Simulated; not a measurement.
C4H9Ag: results and run times by method

C4H9Ag (SMILES C[C](C)(C)[Ag]) has 14 atoms, and is taken here as neutral and with spin multiplicity 1. A run at the r²SCAN-D4/def2-SVP level (132 basis functions) needed 5.7 s, on 2 threads of an Intel Xeon at 2.5 GHz (Skylake/Cascade Lake). Every run below took under ten seconds.

Neighbour distances: Ag–C 2.20 Å, C–C 1.54 Å, C–H 1.09 Å. Single points, computed with an electronic-structure code. Each run used 2 threads of an Intel Xeon at 2.5 GHz (Skylake/Cascade Lake).

Method     Basis                     Energy (hartree)  Wall time  Notes
r²SCAN-D4  def2-SVP (132 functions)  −304.60475        5.7 s      no search from other starts; core potential
HF         STO-3G (56 functions)     −5301.35734       1.7 s

No ratio is drawn from the two times, since the runs differ in settings.

The r²SCAN-D4/def2-SVP run was launched with:
    dft run input.yaml --threads 2 --pin off --max-ram 4350MiB --events-out events.jsonl --progress --plain --runs-dir runs

Each time is the wall time of a single run on a shared host, where other jobs can slow it. The program was a development build of December 2026, and later builds may differ in speed. Unless noted, its times include a search for a lower state from other starts. The results hold for the settings shown, and need not be converged.
